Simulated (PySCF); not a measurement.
# Timings for EuSF: TPSSh and CAM-B3LYP

EuSF has 3 atoms, and is taken here with a charge of −1 and with spin multiplicity 1. A run at the CAM-B3LYP level (63 basis functions) needed 2.3 s in PySCF, on 2 threads of an Arm Neoverse V2, building on an earlier run.

Neighbour distances: Eu–S 2.60 Å, Eu–F 2.19 Å. Single points with forces, computed with PySCF 2.14.0. Settings: Eu lcecp-0-SVP with ECP53, S def2-SVP, F def2-SVP (63 functions); density fitting; 7 f electrons in the core, outside the multiplicity; started from an earlier run. Each one ran with 2 threads of an Arm Neoverse V2.

| Method | Energy (hartree) | HOMO–LUMO gap (eV) | Wall time |
| --- | --- | --- | --- |
| CAM-B3LYP | −527.28642 | 3.72 | 2.3 s |
| TPSSh | −527.35037 | 1.44 | 2.1 s |

No ratio is drawn from the two times, because of a start from an earlier run. The highest filled level lies above zero in at least one run, where the extra charge is then held only by the finite basis.

The CAM-B3LYP run was launched with `OMP_NUM_THREADS=2 python run.py`.

Times are wall-clock times, each measured once on a shared host, where other jobs can slow it. Results belong to these settings; their convergence is not shown here.
